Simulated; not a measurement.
Timings for Ga4PN3: PBE, HSE06 and more

The system is a crystal of composition Ga4PN3. A run at the HSE06 level (8 atoms, 6×6×6 k mesh) finished in 3.1 min, on one NVIDIA H100 GPU and 2 threads of an AMD EPYC 7R13 (Zen 3). Every run below took under five minutes.

Cell: 8 atoms, space group R3m, edges of 11.237 Å, angles of 17.1°, 13.33 Å³ per atom. Single points with forces, stress and bands on a path, computed with an electronic-structure code. Settings: no spin polarisation.

Method  Basis        k mesh  Gap (eV)  Pressure (GPa)  Largest force (eV/Å)  Wall time  Hardware                                            Notes
PBE     PAW, 420 eV  8×8×8   none      4.8             0.249                 27 s       2 threads, AMD EPYC 7R13 (Zen 3)                    also fields on a grid
r²SCAN  PAW, 500 eV  8×8×8   none      0.0             0.004                 31 s       2 threads, AMD EPYC 7R13 (Zen 3)
HSE06   PAW, 420 eV  6×6×6   none      0.1             0.076                 3.1 min    1 × NVIDIA H100 + 2 threads, AMD EPYC 7R13 (Zen 3)  also fields on a grid

No ratio to PBE is drawn for r²SCAN or HSE06, since the runs differ in hardware or settings.

Starting cell: 8 atoms, space group R3m, edges of 11.388 Å, angles of 17°, 13.79 Å³ per atom. Relaxation of cell and atoms, computed with an electronic-structure code. Settings: plane waves to 500 eV with PAW; an 8×8×8 k mesh; no spin polarisation. r²SCAN took 2.1 min on 2 threads of an AMD EPYC 7R13 (Zen 3). Result: relaxed volume 13.33 Å³/atom, no gap.

The r²SCAN (relaxation) run was launched with:
    dft run input.yaml --threads 2 --pin off --max-ram 29491MiB --backend cpu --events-out ev --progress --plain --runs-dir out

Each time is the wall time of a single run on a host shared with other jobs, which makes it rough. Other jobs may have used the GPU too. The times of the program are those of a development build of December 2026. The results hold for the settings shown, and need not be converged.
